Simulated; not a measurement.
# PN2H3: results and run times by method

PN2H3 (SMILES N=[PH]=N) has 6 atoms, and is taken here as neutral and with spin multiplicity 1. A run at the CCSD(T)/def2-TZVPP level (146 basis functions) finished in 45 s, on 1 thread of an AMD EPYC (Zen 3). Every run below took under a minute.

Neighbour distances: P–N 1.55 Å, P–H 1.40 Å, N–H 1.02 Å. Single points, computed with an electronic-structure code. Each run used 1 thread of an AMD EPYC (Zen 3).
- PBE0 (def2-TZVPD, 144 functions; also forces): 8.1 s; energy −452.43209 hartree, HOMO–LUMO gap 6.64 eV, dipole 0.94 D
- CCSD(T) (def2-TZVPP, 146 functions; 7 frozen orbitals): 45 s; energy −452.01970 hartree, correlation energy −0.61996 hartree

No cost ratio is given, since the runs differ in settings.

Another geometry was used too. Neighbour distances: P–N 1.55 Å, P–H 1.38 Å, N–H 1.01 Å. Single point, computed with an electronic-structure code. Settings: def2-SVP (61 functions); no search from other starts. r²SCAN-D4 took 2.6 s on 1 thread of an AMD EPYC (Zen 3). Result: energy −452.33384 hartree.

The CCSD(T)/def2-TZVPP run was launched with `dft run input.yaml --threads 1 --pin off --max-ram 2610MiB --events-out events.jsonl --progress --plain --runs-dir runs`.

Each time is the wall time of a single run on a shared host, where other jobs can slow it. The program was a development build of December 2026, and later builds may differ in speed. Unless noted, its times include a search for a lower state from other starts. Results belong to these settings; their convergence is not shown here.
